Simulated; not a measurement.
What PBE and RPA@PBE cost for C6H12N2Pd

C6H12N2Pd has 21 atoms, and is taken here as neutral and with spin multiplicity 1. A run at the RPA@PBE/def2-TZVP level (360 basis functions) finished in 24 s, on 4 threads of an Arm Neoverse V2, building on an earlier run. Every run below took under a minute.

Neighbour distances: Pd–C 1.98 to 2.08 Å, C–N 1.17 to 1.40 Å, C–H 1.10 Å. Single points, run with an electronic-structure code. Settings: no search from other starts. Each one ran with 4 threads of an Arm Neoverse V2.

Method     Basis                      Energy (hartree)  Correlation energy (hartree)  HOMO–LUMO gap (eV)  Dipole (D)  Wall time  Notes
BLYP-D4    def2-TZVP (360 functions)  −473.22220        –                             3.25                –           6.5 s      core potential; started from an earlier run
PBE-D4     def2-TZVP (360 functions)  −472.94671        –                             3.28                6.99        7.0 s      core potential; started from an earlier run; also forces
r²SCAN-D4  def2-TZVP (360 functions)  −473.20128        –                             3.61                –           12 s       core potential; started from an earlier run
HF         STO-3G (79 functions)      −5228.13254       –                             10.95               –           0.80 s
B3LYP-D4   def2-TZVP (360 functions)  −473.43181        –                             4.77                –           11 s       core potential; started from an earlier run
BHLYP-D4   def2-TZVP (360 functions)  −473.00743        –                             6.99                –           13 s       core potential; started from an earlier run
PBE0-D4    def2-TZVP (360 functions)  −472.92431        –                             5.20                –           11 s       core potential; started from an earlier run
MP2        def2-TZVP (360 functions)  −472.11871        −1.97107                      –                   –           14 s       8 frozen orbitals; core potential; started from an earlier run
RPA@PBE    def2-TZVP (360 functions)  −473.01236        −2.98588                      –                   –           24 s       8 frozen orbitals; core potential; started from an earlier run

No ratio to PBE-D4/def2-TZVP is drawn for the higher levels, since the runs differ in settings.

The RPA@PBE/def2-TZVP run was launched with:
    dft run in.yaml --threads 4 --pin off --events-out ev --progress --plain --max-ram 4787MiB

Each time is the wall time of a single run on a host shared with other jobs, which makes it rough. The program was a development build of December 2026, and later builds may differ in speed. The results hold for the settings shown, and need not be converged.
